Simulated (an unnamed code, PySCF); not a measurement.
How long does CCSD(T) take for CH10AsBSi?

CH10AsBSi (SMILES [SiH3]C[BH2-][AsH3+]) has 14 atoms, and is taken here as neutral and with spin multiplicity 1. A run at the CCSD(T)/def2-SVP level (128 basis functions) took 2.4 min in PySCF, on 1 thread of an Intel Xeon 6975P-C (Granite Rapids).

Neighbour distances include: B–As 2.30 Å, Si–C 1.90 Å, B–C 1.59 Å, As–H 1.49 to 1.51 Å. Single points, run with PySCF 2.14.0. Each run used 1 thread of an Intel Xeon 6975P-C (Granite Rapids).

Method   Basis                     Energy (hartree)  Correlation energy (hartree)  HOMO–LUMO gap (eV)  Dipole (D)  Wall time  Notes
HF       def2-SVP (128 functions)  −2591.04412       –                             13.78               3.28        16 s       also forces
B3LYP    6-31G* (104 functions)    −2594.06304       –                             7.23                3.16        58 s       Cartesian functions; also forces
PBE0     def2-SVP (128 functions)  −2593.39197       –                             7.56                3.39        61 s       also forces
MP2      6-31G** (128 functions)   −2591.77328       −0.62045                      –                   –           51 s       16 frozen orbitals; also forces
CCSD(T)  def2-SVP (128 functions)  −2591.73175       −0.68763                      –                   –           2.4 min    16 frozen orbitals

With matching settings and hardware, PBE0/def2-SVP took about 3.9 times as long as HF/def2-SVP. No ratio to HF/def2-SVP is drawn for B3LYP/6-31G*, MP2/6-31G** or CCSD(T)/def2-SVP, since the runs differ in settings.

Another geometry was used too. Neighbour distances include: B–As 2.15 Å, Si–C 1.89 Å, B–C 1.62 Å, As–H 1.49 Å. Single point, run with the unnamed code. Settings: def2-SVP (128 functions); no search from other starts. r²SCAN-D4 result: energy −2593.80701 hartree.

The CCSD(T)/def2-SVP run was launched with:
    OMP_NUM_THREADS=1 python calc.py

Times are wall-clock times, each measured once on a host shared with other jobs, which makes it rough. The results hold for the settings shown, and need not be converged.
